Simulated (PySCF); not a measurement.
# C5H10B2 at 2 levels of theory: results, times and hardware

C5H10B2 (SMILES BC(BCC)C#C) has 17 atoms, and is taken here as neutral and with spin multiplicity 1. An NMR calculation at the PBE0/pcSseg-1 level (169 basis functions) finished in 43 s in PySCF, on 1 thread of an AMD EPYC. Every run below took under a minute.

Neighbour distances: C–C 1.20 to 1.53 Å, B–C 1.57 to 1.59 Å, C–H 1.05 to 1.10 Å, B–H 1.17 Å. NMR calculation with field gradients, run with PySCF 2.14.0 (with in-house routines). Settings: pcSseg-1 (169 functions); density fitting. CAM-B3LYP took 21 s on 1 thread of an Intel Xeon 6975P-C (Granite Rapids). Result: mean C shielding 129.6 ppm, mean H shielding 28.05 ppm, HOMO–LUMO gap 7.58 eV.

Another geometry was used too. Neighbour distances: C–C 1.21 to 1.62 Å, B–C 1.54 to 1.67 Å, C–H 1.05 to 1.14 Å, B–H 1.16 to 1.21 Å. The geometry need not be a minimum. NMR calculation, run with PySCF 2.14.0 (with in-house routines). Settings: pcSseg-1 (169 functions); density fitting. PBE0 took 43 s on 1 thread of an AMD EPYC. Result: mean C shielding 131.1 ppm, mean H shielding 27.72 ppm, HOMO–LUMO gap 5.04 eV.

Each time is the wall time of a single run on a shared host, where other jobs can slow it. Results belong to these settings; their convergence is not shown here.
